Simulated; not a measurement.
How long does CCSD(T) take for C2H3Te?

C2H3Te has 6 atoms, and is taken here with a charge of −1 and with spin multiplicity 1. A run at the CCSD(T)/def2-TZVPPD level (184 basis functions) finished in 97 s, on 2 threads of an Arm Neoverse V1. Every run below took under five minutes.

Neighbour distances: C–Te 2.13 Å, C–C 1.34 Å, Te–H 1.71 Å, C–H 1.10 Å. Single points, run with an electronic-structure code. Settings: def2-TZVPPD (184 functions); core potential. Each one ran with 2 threads of an Arm Neoverse V1.

Method     Energy (hartree)  Correlation energy (hartree)  HOMO–LUMO gap (eV)  Wall time  Notes
PBE-D4     −345.90958        –                             –                   2.5 s
r²SCAN-D4  −346.07048        –                             –                   5.5 s
B3LYP-D4   −346.11932        –                             –                   3.6 s
PBE0-D4    −345.92808        –                             3.76                3.1 s
ωB97M-V    −345.94352        –                             –                   13 s
CCSD(T)    −345.26177        −0.83524                      –                   97 s       6 frozen orbitals

On like hardware and at like settings, r²SCAN-D4 took about 2.2 times as long as PBE-D4, ωB97M-V about 5.0 times and CCSD(T) about 38 times.

The CCSD(T) run was launched with:
    dft run in.yaml --threads 2 --pin off --events-out ev --progress --plain --max-ram 4352MiB

Each time is the wall time of a single run on a host shared with other jobs, which makes it rough. The times of the program are those of a development build of December 2026. Unless noted, its times include a search for a lower state from other starts. The results hold for the settings shown, and need not be converged.
